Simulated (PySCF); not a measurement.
# What ωB97X and mPW1PW91 cost for C11H20O2

C11H20O2 (SMILES CCC(CC(CC)C(C)=O)C(C)=O) has 33 atoms, and is taken here as neutral and with spin multiplicity 1. An NMR calculation at the mPW1PW91/6-31G* level (222 basis functions) finished in 81 s in PySCF, on 1 thread of an Arm Neoverse V1. Every run below took under five minutes.

Neighbour distances: C–O 1.21 Å, C–C 1.50 to 1.54 Å, C–H 1.09 to 1.10 Å. NMR calculation, run with PySCF 2.14.0 (with in-house routines). Settings: 6-31G* (222 functions); density fitting. mPW1PW91 took 81 s on 1 thread of an Arm Neoverse V1. Result: mean C shielding 131.6 ppm, mean H shielding 30.65 ppm, HOMO–LUMO gap 6.43 eV.

The geometry is the same as above. Single point, computed with PySCF 2.14.0 (with in-house routines). Settings: 6-31G* (222 functions); density fitting. ωB97X took 40 s on 1 thread of an Arm Neoverse V1. Result: energy −581.52911 hartree, HOMO–LUMO gap 11.19 eV, dipole 2.05 D.

Times are wall-clock times, each measured once on a host shared with other jobs, which makes it rough. The results hold for the settings shown, and need not be converged.
